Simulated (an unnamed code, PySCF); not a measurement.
# How long does CCSD(T) take for C5H5NO2S?

C5H5NO2S (SMILES COC(=O)c1nccs1) has 14 atoms, and is taken here as neutral and with spin multiplicity 1. A run at the CCSD(T)/def2-SVP level (155 basis functions) took 54 s in the unnamed code, on 4 threads of an Arm Neoverse V1.

Neighbour distances include: C–S 1.71 to 1.75 Å, C–O 1.21 to 1.42 Å, C–N 1.29 to 1.34 Å, C–C 1.37 to 1.47 Å. NMR calculations, computed with PySCF 2.14.0 (with in-house routines). Settings: density fitting.

| Method | Basis | Mean C shielding (ppm) | Mean H shielding (ppm) | HOMO–LUMO gap (eV) | Notes |
| --- | --- | --- | --- | --- | --- |
| OLYP | 6-31G* (140 functions) | 73.4 | 27.13 | 3.80 |  |
| PBE0 | pcSseg-1 (185 functions) | 52.6 | 26.11 | 5.65 | also field gradients |
| ωB97X | MINI (54 functions) | 119.4 | 24.88 | 10.19 | also field gradients and fields on a grid |

No ratio to OLYP/6-31G* is drawn for PBE0/pcSseg-1 or ωB97X/MINI, since the runs differ in hardware or settings.

Another geometry was used too. Neighbour distances include: C–S 1.72 to 1.75 Å, C–O 1.21 to 1.43 Å, C–N 1.30 to 1.36 Å, C–C 1.38 to 1.49 Å. Single points, computed with the unnamed code. Hardware for each run: 4 threads of an Arm Neoverse V1.

| Method | Basis | Energy (hartree) | Correlation energy (hartree) | Wall time | Notes |
| --- | --- | --- | --- | --- | --- |
| MP2 | def2-TZVPP (360 functions) | −795.74047 | −1.62857 | 14 s | 13 frozen orbitals |
| CCSD(T) | def2-SVP (155 functions) | −794.91623 | −1.40482 | 54 s | 13 frozen orbitals |

No cost ratio is given, since the runs differ in settings.

Another geometry was used too. Neighbour distances include: C–S 1.71 to 1.75 Å, C–O 1.20 to 1.42 Å, C–N 1.29 to 1.34 Å, C–C 1.37 to 1.47 Å. Single point, computed with the unnamed code. Settings: def2-SVP (155 functions); no search from other starts. r²SCAN-D4 took 2.2 s on 4 threads of an Arm Neoverse V1. Result: energy −796.27395 hartree.

The CCSD(T)/def2-SVP run was launched with `dft run input.yaml --threads 4 --pin off --max-ram 7830MiB --events-out events.jsonl --progress --plain --runs-dir runs`.

Times are wall-clock times, each measured once on a host shared with other jobs, which makes it rough. The times of the unnamed code are those of a development build of December 2026. Unless noted, its times include a search for a lower state from other starts. The results hold for the settings shown, and need not be converged.
